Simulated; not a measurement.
# How long does CCSD(T) take for CH4AlBS?

CH4AlBS (SMILES [AlH2][B]=CS) has 8 atoms, and is taken here as neutral and with spin multiplicity 1. A run at the CCSD(T)/def2-TZVPP level (202 basis functions) needed 53 s, on 2 threads of an Arm Neoverse V1.

Neighbour distances include: C–S 1.74 Å, Al–B 2.06 Å, B–C 1.40 Å, S–H 1.34 Å. Single points, computed with an electronic-structure code. Settings: def2-TZVPP (202 functions). Each run used 2 threads of an Arm Neoverse V1.
- PBE-D4: 2.8 s; energy −705.53555 hartree
- r²SCAN-D4: 4.5 s; energy −705.83927 hartree
- B3LYP-D4: 2.9 s; energy −705.99788 hartree
- PBE0-D4: 3.1 s; energy −705.59865 hartree, HOMO–LUMO gap 3.75 eV
- ωB97M-V: 10 s; energy −705.85852 hartree
- CCSD(T) (12 frozen orbitals): 53 s; energy −704.86453 hartree, correlation energy −0.57689 hartree

With matching settings and hardware, r²SCAN-D4 took about 1.6 times as long as PBE-D4, ωB97M-V about 3.5 times and CCSD(T) about 19 times.

The CCSD(T) run was launched with `dft run in.yaml --threads 2 --pin off --events-out ev --progress --plain --max-ram 4352MiB`.

Each time is the wall time of a single run on a host shared with other jobs, which makes it rough. The program was a development build of December 2026, and later builds may differ in speed. Unless noted, its times include a search for a lower state from other starts. The results hold for the settings shown, and need not be converged.
